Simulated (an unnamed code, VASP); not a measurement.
# Timings for PbTe: PBE, G₀W₀@PBE and more

The system is a periodic cell of composition PbTe. A run at the G₀W₀@PBE level (4 atoms, 6×6×2 k mesh) finished in 8.0 min in the unnamed code, on 2 threads of an Arm Neoverse V1.

Cell: 4 atoms, edges of 5.498, 5.498 and 6.575 Å, angles of 90°, 90° and 120°, 43.04 Å³ per atom. Single points, run with the unnamed code. Settings: no spin polarisation.

| Method | Basis | k mesh | Gap (eV) | Pressure (GPa) | Wall time | Hardware | Notes |
| --- | --- | --- | --- | --- | --- | --- | --- |
| PBE | PAW, 420 eV | 6×6×4 | 1.12 | 0.6 | 18 s | 2 threads, Arm Neoverse V1 | also forces, stress and bands on a path |
| r²SCAN | PAW, 500 eV | 6×6×4 | 1.38 | 0.0 | 17 s | 2 threads, Arm Neoverse V1 | also forces, stress, bands on a path and fields on a grid |
| HSE06 | PAW, 420 eV | 6×6×2 | 1.56 | 0.3 | 3.9 min | 4 threads, Intel Xeon Platinum 8259CL (Cascade Lake) | also forces, stress and bands on a path |
| G₀W₀@PBE | PAW, 420 eV | 6×6×2 | 1.38 | – | 8.0 min | 2 threads, Arm Neoverse V1 | 279 empty bands; screening to 80 eV; contour deformation |

No ratio to PBE is drawn for r²SCAN, HSE06 or G₀W₀@PBE, since the runs differ in hardware or settings. The 1.38 eV of G₀W₀@PBE is a quasiparticle gap; its starting point has 1.10 eV.

Starting cell: 4 atoms, edges of 5.530, 5.530 and 6.621 Å, angles of 90°, 90° and 120°, 43.83 Å³ per atom. Relaxations of cell and atoms, run with VASP 6.6.1. Settings: plane waves to 600 eV with PAW (Pb_d, Te); a 6×6×4 k mesh; no spin polarisation.

| Method | Relaxed volume (Å³/atom) | Gap (eV) |
| --- | --- | --- |
| PBEsol | 41.49 | 1.03 |
| r²SCAN | 43.05 | 1.39 |

The cell relaxes to 43.05 Å³ per atom with r²SCAN, against 41.49 with PBEsol.

The G₀W₀@PBE run was launched with `dft run input.yaml --threads 2 --pin off --max-ram 3686MiB --backend cpu --events-out ev --progress --plain --runs-dir out`.

Times are wall-clock times, each measured once on a shared host, where other jobs can slow it. The unnamed code was a development build of December 2026, and later builds may differ in speed. Gaps are read on the k mesh, which can miss the band edges. Results belong to these settings; their convergence is not shown here.
